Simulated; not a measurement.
# What PBEsol and HSE06 cost for Si17N23S

The system is a supercell of composition Si17N23S with a charge of +1 per cell. A run at the HSE06 level (41 atoms, 1×1×1 shifted k mesh) finished in 2.1 min, on 7 threads of an Arm Neoverse V2. Every run below took under five minutes.

Starting cell: 41 atoms, edges of 7.625, 7.625 and 8.731 Å, angles of 90°, 90° and 120°, 10.72 Å³ per atom. Relaxation of the atoms, run with an electronic-structure code. Further output: populations. Settings: plane waves to 420 eV with PAW; a 1×1×1 shifted k mesh; no spin polarisation; symmetry off. PBEsol took 43 s on 7 threads of an Arm Neoverse V2. Result: gap 0.76 eV.

Cell: 41 atoms, edges of 7.625, 7.625 and 8.731 Å, angles of 90°, 90° and 120°, 10.72 Å³ per atom. Its atoms' positions may differ from those above. Single point with forces, populations and analysis of states, run with an electronic-structure code. Settings: plane waves to 420 eV with PAW; a 1×1×1 shifted k mesh; spin-polarised; symmetry off. HSE06 took 2.1 min on 7 threads of an Arm Neoverse V2. Result: gap 1.67 eV, largest force 1.204 eV/Å, net moment 2.00 μB.

At one k point in this cell, the results of HSE06 may be off. The forces show that the atoms are well away from equilibrium.

The HSE06 run was launched with `dft run in.yaml --threads 7 --pin off --max-ram 13300MiB --runs-dir r --events-out ev --progress --plain`.

Times are wall-clock times, each measured once on a host shared with other jobs, which makes it rough. The times of the program are those of a development build of December 2026. With spin, its times can include a search for a lower state. Gaps lie between the cell's highest filled and lowest empty level on the k mesh. The 1×1×1 mesh is coarse, and a denser one would cost more. Some runs may not have reached the lowest state. Results belong to these settings; their convergence is not shown here.
